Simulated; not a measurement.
# What PBE and PBE0 cost for C2H8Al2Cl4N2

C2H8Al2Cl4N2 has 18 atoms, and is taken here with a charge of +1 and with spin multiplicity 2. A run at the PBE0-D4/def2-TZVP level (394 basis functions) needed 85 s, on 4 threads of an Arm Neoverse V2.

Neighbour distances include: Al–Cl 2.12 to 2.13 Å, Al–Al 2.78 Å, Al–N 1.96 Å, C–N 1.49 Å. Single points, run with an electronic-structure code. Settings: def2-TZVP (394 functions); unrestricted; no search from other starts. Each one ran with 4 threads of an Arm Neoverse V2.
- PBE-D4 (started from an earlier run): 49 s; energy −2515.17924 hartree
- PBE0-D4: 85 s; energy −2515.37262 hartree
- r²SCAN0-D4 (started from an earlier run): 97 s; energy −2516.10183 hartree

No ratio to PBE-D4 is drawn for PBE0-D4 or r²SCAN0-D4, because of different settings or a start from an earlier run.

The PBE0-D4 run was launched with `dft run in.yaml --threads 4 --pin off --events-out ev --progress --plain --max-ram 6963MiB`.

Each time is the wall time of a single run on a host shared with other jobs, which makes it rough. The program was a development build of December 2026, and later builds may differ in speed. The results hold for the settings shown, and need not be converged.
